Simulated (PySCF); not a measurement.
# The cost of calculations on C8H10Si2

C8H10Si2 (SMILES [SiH3]C#C[SiH2]c1ccccc1) has 20 atoms, and is taken here as neutral and with spin multiplicity 1. An NMR calculation at the PBE0/pcSseg-1 level (234 basis functions) took 2.0 min in PySCF, on 1 thread of an Intel Xeon at 2.5 GHz. Every run below took under five minutes.

Neighbour distances: Si–C 1.84 to 1.88 Å, C–C 1.22 to 1.40 Å, Si–H 1.49 Å, C–H 1.09 Å. NMR calculations, run with PySCF 2.14.0 (with in-house routines). Settings: pcSseg-1 (234 functions); density fitting.

| Method | Mean C shielding (ppm) | Mean H shielding (ppm) | HOMO–LUMO gap (eV) | Wall time | Hardware | Notes |
| --- | --- | --- | --- | --- | --- | --- |
| PBE0 | 52.6 | 25.06 | 6.54 | 2.0 min | 1 thread, Intel Xeon at 2.5 GHz | continuum solvent, dichloromethane |
| ωB97X-D | 52.4 | 25.32 | 10.01 | 64 s | 1 thread, Arm Neoverse V2 |  |

No cost ratio is given, since the runs differ in hardware and settings.

Each time is the wall time of a single run on a host shared with other jobs, which makes it rough. The results hold for the settings shown, and need not be converged.
